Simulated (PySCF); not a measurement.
# The cost of calculations on C8H12

C8H12 (SMILES CC1=CC2CCC1C2) has 20 atoms, and is taken here as neutral and with spin multiplicity 1. A TDDFT calculation at the PBE0/def2-SVPD level (256 basis functions) finished in 59 s in PySCF, on 1 thread of an Arm Neoverse V1. Every run below took under a minute.

Neighbour distances: C–C 1.33 to 1.55 Å, C–H 1.07 to 1.09 Å. TDDFT calculation with polarisability and fields on a grid, computed with PySCF 2.14.0 (with in-house routines). Settings: def2-SVPD (256 functions); density fitting. PBE0 (6 singlets and 2 triplets) took 59 s on 1 thread of an Arm Neoverse V1. Result: lowest singlet excitation 6.18 eV, HOMO–LUMO gap 7.17 eV.

Another geometry was used too. Neighbour distances: C–C 1.34 to 1.56 Å, C–H 1.09 to 1.10 Å. TDDFT calculation with polarisability, computed with PySCF 2.14.0 (with in-house routines). Settings: def2-SVPD (256 functions); density fitting; continuum solvent, chloroform. B3LYP (6 singlets) took 50 s on 1 thread of an Arm Neoverse V1. Result: lowest singlet excitation 5.93 eV, HOMO–LUMO gap 6.62 eV.

Each time is the wall time of a single run on a shared host, where other jobs can slow it. Results belong to these settings; their convergence is not shown here.
